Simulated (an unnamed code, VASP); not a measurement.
# What HSE06 cost for B13N12

The system is a supercell of composition B13N12 with a charge of +2 per cell. A run at the HSE06 level (25 atoms, 1×1×1 shifted k mesh) needed 4.1 s in the unnamed code, on one NVIDIA H100 GPU and 4 threads of an AMD EPYC 7R13 (Zen 3).

Cell: 25 atoms, edges of 5.099, 5.099 and 7.649 Å, angles of 60°, 5.63 Å³ per atom. Single points with forces, populations and analysis of states, computed with the unnamed code. Settings: a 1×1×1 shifted k mesh; spin-polarised; symmetry off.

| Method | Basis | Gap (eV) | Largest force (eV/Å) | Net moment (μB) | Wall time | Hardware |
| --- | --- | --- | --- | --- | --- | --- |
| r²SCAN | PAW, 500 eV | 2.02 | 0.273 | 1.00 | 8.5 s | 4 threads, AMD EPYC 7R13 (Zen 3) |
| HSE06 | PAW, 420 eV | 2.63 | 0.213 | 1.00 | 4.1 s | 1 × NVIDIA H100 + 4 threads, AMD EPYC 7R13 (Zen 3) |

No cost ratio is given, since the runs differ in hardware and settings. At one k point in this cell, the results of HSE06 may be off.

Cell: 25 atoms, edges of 5.099, 5.099 and 7.649 Å, angles of 60°, 5.63 Å³ per atom. Its atoms' positions may differ from those above. Single points with forces, stress and populations, run with VASP 6.6.1. Settings: plane waves to 520 eV with PAW (B, N); a 1×1×1 shifted k mesh; spin-polarised; symmetry off.

| Method | Largest force (eV/Å) | Net moment (μB) | Notes |
| --- | --- | --- | --- |
| PBEsol | 0.073 | 1.00 |  |
| HSE06 | 0.491 | 1.00 | PRECFOCK = Fast |

The HSE06 (unnamed code) run was launched with `dft run in.yaml --threads 4 --pin off --max-ram 38950MiB --runs-dir r --events-out ev --progress --plain --backend cuda --devices 0, --max-vram 37GiB`.

Each time is the wall time of a single run on a host shared with other jobs, which makes it rough. Other jobs may have used the GPU too. The unnamed code was a development build of December 2026, and later builds may differ in speed. With spin, its times can include a search for a lower state. Gaps lie between the cell's highest filled and lowest empty level on the k mesh. The 1×1×1 mesh is coarse, and a denser one would cost more. The results hold for the settings shown, and need not be converged.
